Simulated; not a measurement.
# What PBE and CCSD(T) cost for C2H8NSb

C2H8NSb (SMILES [CH3][SbH][CH2]N) has 12 atoms, and is taken here as neutral and with spin multiplicity 1. A run at the CCSD(T)/def2-TZVPP level (255 basis functions) took 4.7 min, on 4 threads of an Arm Neoverse V1.

Neighbour distances include: C–Sb 2.16 to 2.21 Å, C–N 1.44 Å, Sb–H 1.72 Å, N–H 1.01 Å. Single points, computed with an electronic-structure code. Settings: core potential. Each one ran with 4 threads of an Arm Neoverse V1.

| Method | Basis | Energy (hartree) | Correlation energy (hartree) | HOMO–LUMO gap (eV) | Dipole (D) | Wall time | Notes |
| --- | --- | --- | --- | --- | --- | --- | --- |
| PBE-D4 | def2-TZVPP (255 functions) | −375.88595 | – | 4.05 | 0.89 | 2.9 s | also forces |
| r²SCAN-D4 | def2-TZVPP (255 functions) | −376.07827 | – | 4.56 | 0.94 | 6.0 s | also forces |
| PBE0-D4 | def2-TZVPP (255 functions) | −375.91383 | – | 5.88 | – | 3.3 s |  |
| ωB97M-V | def2-TZVPP (255 functions) | −375.94632 | – | 9.47 | 0.88 | 13 s | also forces |
| ωB97X-V | def2-TZVPP (255 functions) | −376.00433 | – | 9.85 | – | 9.0 s |  |
| B2PLYP | def2-TZVPP (255 functions) | −375.73067 | – | – | – | 6.5 s | 7 frozen orbitals |
| MP2 | def2-QZVPP (493 functions) | −375.34753 | −1.21295 | – | – | 29 s | 7 frozen orbitals |
| CCSD(T) | def2-TZVPP (255 functions) | −375.12504 | −0.99915 | – | – | 4.7 min | 7 frozen orbitals |

On like hardware and at like settings, r²SCAN-D4/def2-TZVPP took about 2.1 times as long as PBE-D4/def2-TZVPP, and ωB97M-V/def2-TZVPP about 4.5 times. No ratio to PBE-D4/def2-TZVPP is drawn for the other higher levels, since the runs differ in settings.

The CCSD(T)/def2-TZVPP run was launched with `dft run in.yaml --threads 4 --pin off --events-out ev --progress --plain --max-ram 10444MiB`.

Each time is the wall time of a single run on a host shared with other jobs, which makes it rough. The program was a development build of December 2026, and later builds may differ in speed. Unless noted, its times include a search for a lower state from other starts. Results belong to these settings; their convergence is not shown here.
